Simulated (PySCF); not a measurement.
# Timings for C8H18BN: PBE0 and B3LYP

C8H18BN (SMILES C=CCC[N+]1(C)[BH2-]CCC1) has 28 atoms, and is taken here as neutral and with spin multiplicity 1. An NMR calculation at the B3LYP/pcSseg-1 level (260 basis functions) finished in 59 s in PySCF, on 1 thread of an Arm Neoverse V2. Every run below took under five minutes.

Neighbour distances include: C–N 1.47 to 1.49 Å, C–C 1.33 to 1.54 Å, B–N 1.66 Å, B–C 1.63 Å. NMR calculations, run with PySCF 2.14.0 (with in-house routines). Settings: pcSseg-1 (260 functions); density fitting. Each run used 1 thread of an Arm Neoverse V2.

| Method | Mean C shielding (ppm) | Mean H shielding (ppm) | HOMO–LUMO gap (eV) | Wall time | Notes |
| --- | --- | --- | --- | --- | --- |
| B3LYP | 115.2 | 28.74 | 6.77 | 59 s |  |
| PBE0 | 121.5 | 28.56 | 7.69 | 63 s | continuum solvent, dichloromethane |

No ratio is drawn from the two times, since the runs differ in settings.

Each time is the wall time of a single run on a host shared with other jobs, which makes it rough. Results belong to these settings; their convergence is not shown here.
